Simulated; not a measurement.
# How long does PBE-QIDH take for Cu7?

Cu7 has 7 atoms, and is taken here as neutral and with spin multiplicity 2. A run at the PBE-QIDH/def2-SVP level (217 basis functions) needed 43 s, on 4 threads of an Arm Neoverse V2, building on an earlier run. Every run below took under a minute.

Neighbour distances: Cu–Cu 2.32 to 2.47 Å. Single points, run with an electronic-structure code. Settings: def2-SVP (217 functions); unrestricted; no search from other starts. Each one ran with 4 threads of an Arm Neoverse V2.
- PBE-D4 (started from an earlier run): 14 s; energy −11480.46475 hartree
- PBE0-D4: 31 s; energy −11480.44419 hartree
- PBE-QIDH (63 frozen orbitals; started from an earlier run): 43 s; energy −11478.15883 hartree

No ratio to PBE-D4 is drawn for PBE0-D4 or PBE-QIDH, because of different settings or a start from an earlier run.

The PBE-QIDH run was launched with `dft run in.yaml --threads 4 --pin off --events-out ev --progress --plain --max-ram 4787MiB`.

Each time is the wall time of a single run on a shared host, where other jobs can slow it. The program was a development build of December 2026, and later builds may differ in speed. Results belong to these settings; their convergence is not shown here.
